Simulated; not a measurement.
# What r²SCAN and CCSD(T) cost for C5H6O3S

C5H6O3S (SMILES O=C(O)C1C=CS(=O)C1) has 15 atoms, and is taken here as neutral and with spin multiplicity 1. A run at the CCSD(T)/def2-SVP level (160 basis functions) finished in 56 s, on 4 threads of an Arm Neoverse V2. Every run below took under a minute.

Neighbour distances include: S–O 1.52 Å, C–S 1.84 to 1.87 Å, C–O 1.21 to 1.35 Å, C–C 1.34 to 1.54 Å. Single points, run with an electronic-structure code. Each one ran with 4 threads of an Arm Neoverse V2.
- MP2 (def2-TZVPP, 374 functions; 13 frozen orbitals): 12 s; energy −816.76418 hartree, correlation energy −1.68858 hartree
- CCSD(T) (def2-SVP, 160 functions; 13 frozen orbitals): 56 s; energy −815.87101 hartree, correlation energy −1.45246 hartree

No ratio is drawn from the two times, since the runs differ in settings.

Another geometry was used too. Neighbour distances include: S–O 1.46 Å, C–S 1.82 to 1.86 Å, C–O 1.20 to 1.33 Å, C–C 1.32 to 1.53 Å. Single point, computed with an electronic-structure code. Settings: def2-SVP (160 functions); no search from other starts. r²SCAN-D4 took 2.0 s on 4 threads of an Arm Neoverse V2. Result: energy −817.26294 hartree.

The CCSD(T)/def2-SVP run was launched with `dft run input.yaml --threads 4 --pin off --max-ram 7830MiB --events-out events.jsonl --progress --plain --runs-dir runs`.

Each time is the wall time of a single run on a host shared with other jobs, which makes it rough. The times of the program are those of a development build of December 2026. Unless noted, its times include a search for a lower state from other starts. Results belong to these settings; their convergence is not shown here.
